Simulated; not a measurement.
# How long does r²SCAN take for CBLiMg?

CBLiMg (SMILES [Li][Mg][C]#B) has 4 atoms, and is taken here as neutral and with spin multiplicity 1. A run at the r²SCAN-D4/def2-SVP level (55 basis functions) finished in 4.2 s, on 1 thread of an Intel Xeon at 2.5 GHz (Skylake/Cascade Lake). Every run below took under ten seconds.

Neighbour distances: Mg–C 2.08 Å, Li–Mg 2.55 Å, B–C 1.31 Å. Single points, computed with an electronic-structure code. Hardware for each run: 1 thread of an Intel Xeon at 2.5 GHz (Skylake/Cascade Lake).

| Method | Basis | Energy (hartree) | Wall time | Notes |
| --- | --- | --- | --- | --- |
| r²SCAN-D4 | def2-SVP (55 functions) | −270.10015 | 4.2 s | no search from other starts |
| HF | STO-3G (24 functions) | −265.95664 | 1.2 s |  |

No ratio is drawn from the two times, since the runs differ in settings.

The r²SCAN-D4/def2-SVP run was launched with `dft run input.yaml --threads 1 --pin off --max-ram 2610MiB --events-out events.jsonl --progress --plain --runs-dir runs`.

Each time is the wall time of a single run on a shared host, where other jobs can slow it. The program was a development build of December 2026, and later builds may differ in speed. Unless noted, its times include a search for a lower state from other starts. The results hold for the settings shown, and need not be converged.
